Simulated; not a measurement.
# Timings for C2H2FSi: PBE, CCSD(T) and more

C2H2FSi has 6 atoms, and is taken here with a charge of −1 and with spin multiplicity 1. A run at the CCSD(T)/def2-TZVPPD level (196 basis functions) needed 44 s, on 2 threads of an Intel Xeon Platinum 8259CL (Cascade Lake). Every run below took under a minute.

Neighbour distances: Si–C 1.81 to 1.91 Å, C–C 1.35 Å, F–H 0.97 Å, C–H 1.09 Å. No bond of normal length joins C2HSi and HF, which come within 2.13 Å. Single points, run with an electronic-structure code. Settings: def2-TZVPPD (196 functions). Hardware for each run: 2 threads of an Intel Xeon Platinum 8259CL (Cascade Lake).

| Method | Energy (hartree) | Correlation energy (hartree) | HOMO–LUMO gap (eV) | Wall time | Notes |
| --- | --- | --- | --- | --- | --- |
| PBE-D4 | −466.41908 | – | – | 2.1 s |  |
| r²SCAN-D4 | −466.63529 | – | – | 3.7 s |  |
| B3LYP-D4 | −466.78247 | – | – | 3.3 s |  |
| PBE0-D4 | −466.44078 | – | 3.38 | 2.8 s |  |
| ωB97M-V | −466.67964 | – | – | 8.0 s |  |
| CCSD(T) | −465.98754 | −0.75371 | – | 44 s | 8 frozen orbitals |

At the same numerical settings on the same kind of machine, r²SCAN-D4 took about 1.7 times as long as PBE-D4, ωB97M-V about 3.7 times and CCSD(T) about 20 times.

The CCSD(T) run was launched with `dft run in.yaml --threads 2 --pin off --events-out ev --progress --plain --max-ram 4352MiB`.

Times are wall-clock times, each measured once on a shared host, where other jobs can slow it. The times of the program are those of a development build of December 2026. Unless noted, its times include a search for a lower state from other starts. The results hold for the settings shown, and need not be converged.
